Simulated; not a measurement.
C2H8GeOSi at 3 levels of theory: results, times and hardware

C2H8GeOSi (SMILES C[SiH2][GeH2][CH]=O) has 13 atoms, and is taken here as neutral and with spin multiplicity 1. A run at the CCSD(T)/def2-SVP level (132 basis functions) took 58 s, on 2 threads of an Arm Neoverse N1.

Neighbour distances include: Ge–Si 2.39 Å, Ge–C 2.03 Å, Si–C 1.89 Å, C–O 1.21 Å. Single points, run with an electronic-structure code. Each run used 2 threads of an Arm Neoverse N1.

Method   Basis                       Energy (hartree)  Correlation energy (hartree)  Wall time  Notes
MP2      def2-TZVPP (295 functions)  −2520.56228       −0.95289                      22 s       17 frozen orbitals
CCSD(T)  def2-SVP (132 functions)    −2519.93192       −0.86985                      58 s       17 frozen orbitals

No cost ratio is given, since the runs differ in settings.

Another geometry was used too. Neighbour distances include: Ge–Si 2.36 Å, Ge–C 2.00 Å, Si–C 1.90 Å, C–O 1.20 Å. Single point, computed with an electronic-structure code. Settings: def2-SVP (132 functions); no search from other starts. r²SCAN-D4 took 5.4 s on 2 threads of an Arm Neoverse N1. Result: energy −2522.13536 hartree, HOMO–LUMO gap 3.52 eV.

The CCSD(T)/def2-SVP run was launched with:
    dft run input.yaml --threads 2 --pin off --max-ram 5220MiB --events-out events.jsonl --progress --plain --runs-dir runs

Each time is the wall time of a single run on a shared host, where other jobs can slow it. The times of the program are those of a development build of December 2026. Unless noted, its times include a search for a lower state from other starts. The results hold for the settings shown, and need not be converged.
